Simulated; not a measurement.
Timings for BaIr2B2: PBE and r²SCAN

The system is a crystal of composition BaIr2B2. A run at the r²SCAN level (10 atoms, 8×8×4 k mesh) took 43 s, on 1 thread of an Intel Xeon Platinum 8488C (Sapphire Rapids). Every run below took under five minutes.

Starting cell: 10 atoms, space group P4/nmm, edges of 3.989, 3.989 and 11.534 Å, angles of 90°, 18.36 Å³ per atom. Relaxation of cell and atoms, run with an electronic-structure code. Settings: plane waves to 420 eV with PAW; an 8×8×4 k mesh; no spin polarisation. PBE took 2.0 min on 1 thread of an Intel Xeon Platinum 8488C (Sapphire Rapids). Result: relaxed volume 18.27 Å³/atom, no gap.

Another cell: 10 atoms, space group P4/nmm, edges of 3.973, 3.973 and 11.575 Å, angles of 90°, 18.27 Å³ per atom. Single point with forces and stress, computed with an electronic-structure code. Settings: plane waves to 500 eV with PAW; an 8×8×4 k mesh; no spin polarisation. r²SCAN took 43 s on 1 thread of an Intel Xeon Platinum 8488C (Sapphire Rapids). Result: no gap, pressure −1.8 GPa, largest force 0.247 eV/Å.

The r²SCAN run was launched with:
    dft run input.yaml --threads 1 --pin off --max-ram 2560MiB --backend cpu --events-out ev --progress --plain --runs-dir out

Times are wall-clock times, each measured once on a host shared with other jobs, which makes it rough. The times of the program are those of a development build of December 2026. Results belong to these settings; their convergence is not shown here.
